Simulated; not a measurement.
# C4H5NO2S: results and run times by method

C4H5NO2S (SMILES NC(=O)C1SCC1=O) has 13 atoms, and is taken here as neutral and with spin multiplicity 3, which need not be its ground state. A run at the PBE0/def2-SVPD level (213 basis functions) needed 43 s, on 2 threads of an Arm Neoverse V1.

Neighbour distances include: C–S 1.85 Å, C–O 1.20 to 1.21 Å, C–N 1.36 Å, C–C 1.52 to 1.53 Å. Single point, computed with an electronic-structure code. Settings: def2-SVPD (213 functions); unrestricted. PBE0 took 43 s on 2 threads of an Arm Neoverse V1. Result: energy −757.78429 hartree.

Another geometry was used too. Neighbour distances include: C–S 1.83 to 1.84 Å, C–O 1.20 Å, C–N 1.35 Å, C–C 1.50 to 1.54 Å. Single point, computed with an electronic-structure code. Settings: def2-SVP (141 functions); unrestricted; no search from other starts. r²SCAN-D4 took 11 s on 2 threads of an Arm Neoverse V1. Result: energy −758.07814 hartree.

The PBE0/def2-SVPD run was launched with `dft run input.yaml --threads 2 --pin off --max-ram 5220MiB --events-out events.jsonl --progress --plain --runs-dir runs`.

Each time is the wall time of a single run on a shared host, where other jobs can slow it. The times of the program are those of a development build of December 2026. Unless noted, its times include a search for a lower state from other starts. The results hold for the settings shown, and need not be converged.
